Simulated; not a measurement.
# How long does r²SCAN take for Ba2ZnSb2?

The system is a crystal of composition Ba2ZnSb2. A relaxation of cell and atoms at the r²SCAN+rVV10 level (5 atoms, 6×6×4 k mesh) needed 77 s, on 2 threads of an Arm Neoverse V2.

Starting cell: 5 atoms, space group P-3m1, edges of 5.537, 5.537 and 7.019 Å, angles of 90°, 90° and 120°, 37.27 Å³ per atom. Relaxation of cell and atoms, run with an electronic-structure code. Further output: fields on a grid. Settings: plane waves to 500 eV with PAW; a 6×6×4 k mesh; no spin polarisation. r²SCAN+rVV10 took 77 s on 2 threads of an Arm Neoverse V2. Result: relaxed volume 38.70 Å³/atom, no gap.

Starting cell: 10 atoms, space group P1, edges of 11.018, 5.627 and 7.017 Å, angles of 90.2°, 90.3° and 120.7°, 37.41 Å³ per atom. Relaxation of cell and atoms, run with an electronic-structure code. Settings: plane waves to 420 eV with PAW; a 4×4×4 k mesh; no spin polarisation. PBEsol took 15 min on 2 threads of an Arm Neoverse V2. Result: relaxed volume 34.55 Å³/atom, no gap.

The r²SCAN+rVV10 run was launched with `dft run input.yaml --threads 2 --pin off --max-ram 2211MiB --backend cpu --events-out ev --progress --plain --runs-dir out`.

Each time is the wall time of a single run on a host shared with other jobs, which makes it rough. The program was a development build of December 2026, and later builds may differ in speed. The results hold for the settings shown, and need not be converged.
